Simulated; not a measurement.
What PBE and CCSD(T) cost for C2H11NSi2

C2H11NSi2 has 16 atoms, and is taken here with a charge of +1 and with spin multiplicity 2. A run at the CCSD(T)/def2-TZVPP level (331 basis functions) took 24 s, on one NVIDIA H100 GPU and 2 threads of an AMD EPYC 7R13 (Zen 3). Every run below took under a minute.

Neighbour distances include: Si–N 1.72 to 1.73 Å, Si–C 1.87 Å, C–N 1.46 Å, Si–H 1.48 to 1.49 Å. Single points, computed with an electronic-structure code. Settings: unrestricted. Each run used one NVIDIA H100 GPU and 2 threads of an AMD EPYC 7R13 (Zen 3).

Method     Basis                       Energy (hartree)  Correlation energy (hartree)  Wall time  Notes
PBE-D4     def2-TZVPP (331 functions)  −715.88049        –                             3.7 s
r²SCAN-D4  def2-TZVPP (331 functions)  −716.23150        –                             4.6 s
B3LYP-D4   def2-TZVPP (331 functions)  −716.43513        –                             4.1 s
PBE0-D4    def2-TZVPP (331 functions)  −715.95648        –                             3.1 s
ωB97M-V    def2-TZVPP (331 functions)  −716.22645        –                             5.5 s
B2PLYP     def2-TZVPP (331 functions)  −715.98791        –                             6.0 s      13 frozen orbitals
MP2        def2-QZVPP (641 functions)  −715.13827        −0.82195                      11 s       13 frozen orbitals
CCSD(T)    def2-TZVPP (331 functions)  −715.17305        −0.88231                      24 s       13 frozen orbitals

No ratio to PBE-D4/def2-TZVPP is drawn for the higher levels, because of different settings or searches for a lower state.

The CCSD(T)/def2-TZVPP run was launched with:
    dft run in.yaml --threads 2 --pin off --events-out ev --progress --plain --max-ram 32768MiB --backend cuda --devices 0, --max-vram 18GiB

Times are wall-clock times, each measured once on a host shared with other jobs, which makes it rough. Other jobs may have used the GPU too. The program was a development build of December 2026, and later builds may differ in speed. Unless noted, its times include a search for a lower state from other starts. Results belong to these settings; their convergence is not shown here.
